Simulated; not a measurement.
The cost of calculations on GaBNH4F

GaBNH4F has 8 atoms, and is taken here as neutral and with spin multiplicity 1. A run at the r²SCAN-D4/def2-SVP level (94 basis functions) needed 1.4 s, on 2 threads of an Intel Xeon Platinum 8259CL (Cascade Lake). Every run below took under ten seconds.

Neighbour distances: Ga–F 1.83 Å, B–N 1.38 Å, N–H 1.01 Å, B–H 1.17 Å. No bond of normal length joins BNH4 and GaF, which come within 2.40 Å. Single points, computed with an electronic-structure code. Each run used 2 threads of an Intel Xeon Platinum 8259CL (Cascade Lake).

Method     Basis                    Energy (hartree)  HOMO–LUMO gap (eV)  Wall time  Notes
r²SCAN-D4  def2-SVP (94 functions)  −2106.29695       4.73                1.4 s      no search from other starts
HF         STO-3G (37 functions)    −2079.33106       –                   1.1 s

No ratio is drawn from the two times, since the runs differ in settings.

The r²SCAN-D4/def2-SVP run was launched with:
    dft run input.yaml --threads 2 --pin off --max-ram 4350MiB --events-out events.jsonl --progress --plain --runs-dir runs

Times are wall-clock times, each measured once on a host shared with other jobs, which makes it rough. The program was a development build of December 2026, and later builds may differ in speed. Unless noted, its times include a search for a lower state from other starts. The results hold for the settings shown, and need not be converged.
